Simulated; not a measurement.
# C3H3LiS at 6 levels of theory: results, times and hardware

C3H3LiS (SMILES [Li][C]#CSC) has 8 atoms, and is taken here as neutral and with spin multiplicity 1. A run at the CCSD(T)/def2-TZVPP level (196 basis functions) needed 54 s, on 2 threads of an Intel Xeon Platinum 8259CL (Cascade Lake).

Neighbour distances: C–S 1.68 to 1.81 Å, C–C 1.23 Å, Li–C 1.88 Å, C–H 1.09 Å. Single points, computed with an electronic-structure code. Settings: def2-TZVPP (196 functions). Each run used 2 threads of an Intel Xeon Platinum 8259CL (Cascade Lake).

| Method | Energy (hartree) | Correlation energy (hartree) | HOMO–LUMO gap (eV) | Wall time | Notes |
| --- | --- | --- | --- | --- | --- |
| PBE-D4 | −521.48461 | – | – | 2.8 s |  |
| r²SCAN-D4 | −521.72538 | – | – | 4.3 s |  |
| B3LYP-D4 | −521.86678 | – | – | 3.2 s |  |
| PBE0-D4 | −521.52766 | – | 4.00 | 4.0 s |  |
| ωB97M-V | −521.74969 | – | – | 11 s |  |
| CCSD(T) | −521.07959 | −0.75692 | – | 54 s | 8 frozen orbitals |

At the same numerical settings on the same kind of machine, r²SCAN-D4 took about 1.6 times as long as PBE-D4, ωB97M-V about 3.8 times and CCSD(T) about 19 times.

The CCSD(T) run was launched with `dft run in.yaml --threads 2 --pin off --events-out ev --progress --plain --max-ram 4352MiB`.

Times are wall-clock times, each measured once on a shared host, where other jobs can slow it. The times of the program are those of a development build of December 2026. Unless noted, its times include a search for a lower state from other starts. The results hold for the settings shown, and need not be converged.
